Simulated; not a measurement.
# What PBE and CCSD(T) cost for C3H8AlBO

C3H8AlBO has 14 atoms, and is taken here as neutral and with spin multiplicity 1. A run at the CCSD(T)/def2-TZVPP level (309 basis functions) took 9.4 min, on 4 threads of an Intel Xeon Platinum 8488C (Sapphire Rapids). Every run below took under ten minutes.

Neighbour distances include: Al–C 1.95 to 2.33 Å, C–O 1.39 Å, C–C 1.63 Å, B–C 1.46 to 1.55 Å. Single points, run with an electronic-structure code. Hardware for each run: 4 threads of an Intel Xeon Platinum 8488C (Sapphire Rapids).

| Method | Basis | Energy (hartree) | Correlation energy (hartree) | HOMO–LUMO gap (eV) | Dipole (D) | Wall time | Notes |
| --- | --- | --- | --- | --- | --- | --- | --- |
| PBE-D4 | def2-TZVPP (309 functions) | −461.24167 | – | 3.36 | 1.69 | 3.1 s | also forces |
| r²SCAN-D4 | def2-TZVPP (309 functions) | −461.50358 | – | 3.83 | 1.66 | 4.6 s | also forces |
| PBE0-D4 | def2-TZVPP (309 functions) | −461.28644 | – | 5.48 | – | 3.0 s |  |
| ωB97M-V | def2-TZVPP (309 functions) | −461.53908 | – | 9.59 | 1.70 | 13 s | also forces |
| ωB97X-V | def2-TZVPP (309 functions) | −461.55045 | – | 9.89 | – | 7.5 s |  |
| B2PLYP | def2-TZVPP (309 functions) | −461.34575 | – | – | – | 8.0 s | 10 frozen orbitals |
| MP2 | def2-QZVPP (595 functions) | −460.74396 | −0.99538 | – | – | 27 s | 10 frozen orbitals |
| CCSD(T) | def2-TZVPP (309 functions) | −460.75174 | −1.02051 | – | – | 9.4 min | 10 frozen orbitals |

At the same numerical settings on the same kind of machine, r²SCAN-D4/def2-TZVPP took about 1.5 times as long as PBE-D4/def2-TZVPP, and ωB97M-V/def2-TZVPP about 4.3 times. No ratio to PBE-D4/def2-TZVPP is drawn for the other higher levels, since the runs differ in settings.

The CCSD(T)/def2-TZVPP run was launched with `dft run in.yaml --threads 4 --pin off --events-out ev --progress --plain --max-ram 10444MiB`.

Times are wall-clock times, each measured once on a host shared with other jobs, which makes it rough. The program was a development build of December 2026, and later builds may differ in speed. Unless noted, its times include a search for a lower state from other starts. The results hold for the settings shown, and need not be converged.
